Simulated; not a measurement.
# Timings for CH5BSi2: PBE, CCSD(T) and more

CH5BSi2 has 9 atoms, and is taken here as neutral and with spin multiplicity 1. A run at the CCSD(T)/def2-TZVPP level (216 basis functions) needed 81 s, on 2 threads of an Arm Neoverse V1. Every run below took under five minutes.

Neighbour distances include: Si–Si 2.60 Å, Si–C 1.70 Å, B–Si 1.87 to 1.88 Å, Si–H 1.48 to 1.49 Å. Single points, run with an electronic-structure code. Settings: def2-TZVPP (216 functions). Hardware for each run: 2 threads of an Arm Neoverse V1.

| Method | Energy (hartree) | Correlation energy (hartree) | HOMO–LUMO gap (eV) | Wall time | Notes |
| --- | --- | --- | --- | --- | --- |
| PBE-D4 | −644.47681 | – | – | 2.9 s |  |
| r²SCAN-D4 | −644.76778 | – | – | 6.5 s |  |
| B3LYP-D4 | −644.92060 | – | – | 4.0 s |  |
| PBE0-D4 | −644.53550 | – | 4.49 | 4.3 s |  |
| ωB97M-V | −644.77428 | – | – | 14 s |  |
| CCSD(T) | −643.80162 | −0.58644 | – | 81 s | 12 frozen orbitals |

At the same numerical settings on the same kind of machine, r²SCAN-D4 took about 2.2 times as long as PBE-D4, ωB97M-V about 4.6 times and CCSD(T) about 28 times.

The CCSD(T) run was launched with `dft run in.yaml --threads 2 --pin off --events-out ev --progress --plain --max-ram 4352MiB`.

Each time is the wall time of a single run on a shared host, where other jobs can slow it. The times of the program are those of a development build of December 2026. Unless noted, its times include a search for a lower state from other starts. The results hold for the settings shown, and need not be converged.
